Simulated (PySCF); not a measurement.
# Timings for AlH5Se: RPA@PBE and G₀W₀@PBE0

The system is AlH5Se in a periodic box. A run at the G₀W₀@PBE0 level (7 atoms, 1×1×1 k mesh) took 33 s in PySCF, on 2 threads of an Intel Xeon at 2.7 GHz, building on an earlier run. Every run below took under a minute.

Cell: 7 atoms, edges of 14.000, 13.000 and 13.000 Å, angles of 90°. Single points, run with PySCF 2.14.0. Settings: Gaussian basis 6-31g* (all-electron); a 1×1×1 k mesh; no spin polarisation; integrals read from an earlier run. Hardware for each run: 2 threads of an Intel Xeon at 2.7 GHz.

| Method | Gap (eV) | Correlation energy (eV/atom) | Wall time | Notes |
| --- | --- | --- | --- | --- |
| RPA@PBE | – | −1.998 | 57 s | 14 frozen bands; time includes a second solve with a finite-size correction |
| G₀W₀@PBE0 | 11.48 | – | 33 s | 14 frozen bands |

No cost ratio is given, because of a start from an earlier run. The 11.48 eV of G₀W₀@PBE0 is a quasiparticle gap; its starting point has 7.07 eV.

The G₀W₀@PBE0 run was launched with `OMP_NUM_THREADS=2 python -u run.py > log`.

Each time is the wall time of a single run on a shared host, where other jobs can slow it. Gaps lie between the cell's highest filled and lowest empty level on the k mesh. Results belong to these settings; their convergence is not shown here.
